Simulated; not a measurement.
Timings for In2O4: PBE, RPA@PBE and more

In2O4 has 6 atoms, and is taken here with a charge of −1 and with spin multiplicity 2. A run at the RPA@PBE/def2-TZVPD level (272 basis functions) needed 18 s, on 4 threads of an Arm Neoverse V2, building on an earlier run.

Neighbour distances: In–O 1.93 to 2.48 Å, O–O 1.32 Å. Single points, computed with an electronic-structure code. Settings: def2-TZVPD (272 functions); unrestricted; no search from other starts; core potential; started from an earlier run. Each run used 4 threads of an Arm Neoverse V2.

Method     Energy (hartree)  Correlation energy (hartree)  Wall time  Notes
LDA        −678.58769        –                             3.8 s
PBE-D4     −681.04732        –                             7.5 s      also forces
r²SCAN-D4  −681.31858        –                             13 s
HF         −677.94236        –                             23 s
PBE0-D4    −680.98954        –                             25 s
B2PLYP     −680.71435        –                             29 s       12 frozen orbitals
MP2        −679.48474        −1.54235                      20 s       12 frozen orbitals
RPA@PBE    −680.05195        −2.24256                      18 s       12 frozen orbitals

No ratio to PBE-D4 is drawn for the higher levels, since the runs differ in settings.

The RPA@PBE run was launched with:
    dft run in.yaml --threads 4 --pin off --events-out ev --progress --plain --max-ram 4787MiB

Times are wall-clock times, each measured once on a host shared with other jobs, which makes it rough. The times of the program are those of a development build of December 2026. The results hold for the settings shown, and need not be converged.
